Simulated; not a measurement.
# Timings for Hf2AsN: PBE and r²SCAN

The system is a crystal of composition Hf2AsN. A relaxation of cell and atoms at the r²SCAN level (8 atoms, 8×8×8 k mesh) finished in 8.8 min, on 1 thread of an Arm Neoverse V2.

Starting cell: 8 atoms, space group P4/mmm, edges of 4.963 Å, angles of 90°, 15.28 Å³ per atom. Relaxation of cell and atoms, computed with an electronic-structure code. Settings: plane waves to 500 eV with PAW; an 8×8×8 k mesh; no spin polarisation. r²SCAN took 8.8 min on 1 thread of an Arm Neoverse V2. Result: relaxed volume 15.90 Å³/atom, no gap.

Starting cell: 8 atoms, space group P4/mmm, edges of 4.985 Å, angles of 90°, 15.49 Å³ per atom. Relaxation of cell and atoms, computed with an electronic-structure code. Settings: plane waves to 420 eV with PAW; an 8×8×8 k mesh; no spin polarisation. PBE took 2.8 min on 1 thread of an Intel Xeon 6975P-C (Granite Rapids). Result: relaxed volume 16.14 Å³/atom, no gap.

The r²SCAN run was launched with `dft run input.yaml --threads 1 --pin off --max-ram 2560MiB --backend cpu --events-out ev --progress --plain --runs-dir out`.

Each time is the wall time of a single run on a shared host, where other jobs can slow it. The times of the program are those of a development build of December 2026. The results hold for the settings shown, and need not be converged.
